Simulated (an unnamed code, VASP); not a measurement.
# What r²SCAN cost for BaAsCl5

The system is a crystal of composition BaAsCl5. A relaxation of cell and atoms at the r²SCAN+rVV10 level (7 atoms, 6×6×4 k mesh) needed 45 s in the unnamed code, on 4 threads of an Arm Neoverse V1.

Starting cell: 7 atoms, space group P4/mmm, edges of 4.808, 4.808 and 7.280 Å, angles of 90°, 24.04 Å³ per atom. Relaxation of cell and atoms, computed with the unnamed code. Further output: fields on a grid. Settings: plane waves to 500 eV with PAW; a 6×6×4 k mesh; no spin polarisation. r²SCAN+rVV10 took 45 s on 4 threads of an Arm Neoverse V1. Result: relaxed volume 24.89 Å³/atom, no gap.

The cell is the same as at the start above. Single point with forces and stress, computed with VASP 6.6.1. Settings: plane waves to 500 eV with PAW (As, Ba_sv, Cl); a 4×4×4 k mesh; no spin polarisation; PBEsol, with 1 MPI rank on an Intel Xeon. Result: no gap, pressure 0.4 GPa, largest force 0.063 eV/Å.

The r²SCAN+rVV10 run was launched with `dft run input.yaml --threads 4 --pin off --max-ram 4608MiB --backend cpu --events-out ev --progress --plain --runs-dir out`.

Times are wall-clock times, each measured once on a shared host, where other jobs can slow it. The times of the unnamed code are those of a development build of December 2026. The results hold for the settings shown, and need not be converged.
